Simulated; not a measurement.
# Timings for BaPdF4: PBEsol and r²SCAN

The system is a crystal of composition BaPdF4. A relaxation of cell and atoms at the r²SCAN+rVV10 level (6 atoms, 4×4×6 k mesh) took 54 s, on 2 threads of an Intel Xeon 6975P-C (Granite Rapids). Every run below took under a minute.

Starting cell: 6 atoms, space group Cmmm, edges of 5.213, 5.213 and 3.928 Å, angles of 90°, 90° and 92.6°, 17.77 Å³ per atom. Relaxation of cell and atoms, computed with an electronic-structure code. Settings: plane waves to 500 eV with PAW; a 4×4×6 k mesh; no spin polarisation. r²SCAN+rVV10 took 54 s on 2 threads of an Intel Xeon 6975P-C (Granite Rapids). Result: relaxed volume 17.86 Å³/atom, no gap.

Starting cell: 6 atoms, space group Cmmm, edges of 5.388, 5.388 and 3.610 Å, angles of 90°, 90° and 91.4°, 17.46 Å³ per atom. Relaxation of cell and atoms, run with an electronic-structure code. Settings: plane waves to 420 eV with PAW; a 4×4×6 k mesh; no spin polarisation. PBEsol took 28 s on 2 threads of an Intel Xeon 6975P-C (Granite Rapids). Result: relaxed volume 17.77 Å³/atom, no gap.

The r²SCAN+rVV10 run was launched with `dft run input.yaml --threads 2 --pin off --max-ram 2211MiB --backend cpu --events-out ev --progress --plain --runs-dir out`.

Times are wall-clock times, each measured once on a host shared with other jobs, which makes it rough. The times of the program are those of a development build of December 2026. Results belong to these settings; their convergence is not shown here.
